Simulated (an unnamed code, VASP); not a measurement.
# How long does G₀W₀@PBE take for KNaF2?

The system is a crystal of composition KNaF2. A run at the G₀W₀@PBE level (4 atoms, 4×4×4 k mesh) needed 7.4 min in the unnamed code, on 2 threads of an Arm Neoverse V1.

Cell: 4 atoms, space group R-3m, edges of 6.152 Å, angles of 32.8°, 15.23 Å³ per atom. Single points, computed with the unnamed code. Settings: no spin polarisation.

| Method | Basis | k mesh | Gap (eV) | Pressure (GPa) | Largest force (eV/Å) | Correlation energy (eV/atom) | Wall time | Hardware | Notes |
| --- | --- | --- | --- | --- | --- | --- | --- | --- | --- |
| PBE | PAW, 420 eV | 8×8×8 | 6.25 | 2.6 | 0.044 | – | 3.0 s | 2 threads, Arm Neoverse V1 | also forces, stress and bands on a path |
| r²SCAN | PAW, 500 eV | 8×8×8 | 6.98 | 0.0 | 0.001 | – | 6.8 s | 2 threads, Arm Neoverse V1 | also forces and stress |
| HSE06 | PAW, 420 eV | 4×4×4 | 8.32 | 1.2 | 0.040 | – | 8.3 s | 4 threads, Arm Neoverse V1 | also forces and stress |
| HSE06 | PAW, 420 eV | 6×6×6 | 8.32 | 1.2 | 0.040 | – | 58 s | 4 threads, Arm Neoverse V1 | also forces, stress and bands on a path |
| RPA@PBE | norm-conserving potentials, 1320 eV | 4×4×4 | – | – | – | −11.961 | 14 min | 1 × NVIDIA H100 + 2 threads, AMD EPYC 7R13 (Zen 3) | response to 272 eV, extrapolated |
| G₀W₀@HSE06 | PAW, 420 eV | 4×4×4 | 10.86 | – | – | – | 3.8 min | 2 threads, Arm Neoverse V1 | 229 empty bands; screening to 140 eV; contour deformation |
| G₀W₀@LDA | PAW, 420 eV | 4×4×4 | 9.90 | – | – | – | 2.0 min | 2 threads, Arm Neoverse V1 | 229 empty bands; screening to 140 eV; contour deformation |
| G₀W₀@PBE | PAW, 420 eV | 4×4×4 | 10.05 | – | – | – | 7.4 min | 2 threads, Arm Neoverse V1 | 421 empty bands; screening to 210 eV; contour deformation |

No ratio to PBE is drawn for the higher levels, since the runs differ in hardware or settings. The 10.86 eV of G₀W₀@HSE06 is a quasiparticle gap; its starting point has 8.32 eV.

The cell is the same as above. Single points, computed with VASP 6.6.1. Settings: no spin polarisation.

| Method | Basis | k mesh | Gap (eV) | Pressure (GPa) | Largest force (eV/Å) | Notes |
| --- | --- | --- | --- | --- | --- | --- |
| PBE | PAW (F, K_sv, Na_pv), 520 eV | 8×8×8 | 6.24 | 2.6 | 0.025 | also forces and stress |
| r²SCAN | PAW (F, K_sv, Na_pv), 520 eV | 8×8×8 | 6.99 | −0.2 | 0.034 | also forces and stress |
| G₀W₀@PBE | PAW (F_GW, K_sv_GW, Na_sv_GW), 500 eV | 4×4×4 | 9.93 | – | – | 245 bands; screening to 140 eV; PRECFOCK = Fast |

The gap is 0.75 eV wider with r²SCAN than with PBE. The 9.93 eV of G₀W₀@PBE is a quasiparticle gap; its starting point has 6.26 eV.

Starting cell: 4 atoms, space group R-3m, edges of 6.254 Å, angles of 33.1°, 16.26 Å³ per atom. Relaxation of cell and atoms, computed with VASP 6.6.1. Settings: plane waves to 600 eV with PAW (F, K_sv, Na_pv); an 8×8×8 k mesh; no spin polarisation. r²SCAN result: relaxed volume 15.11 Å³/atom, gap 7.03 eV.

The G₀W₀@PBE (unnamed code) run was launched with `dft run input.yaml --threads 2 --pin off --max-ram 3686MiB --backend cpu --events-out ev --progress --plain --runs-dir out`.

Each time is the wall time of a single run on a shared host, where other jobs can slow it. Other jobs may have used the GPU too. The times of the unnamed code are those of a development build of December 2026. Gaps are read on the k mesh, which can miss the band edges. Results belong to these settings; their convergence is not shown here.
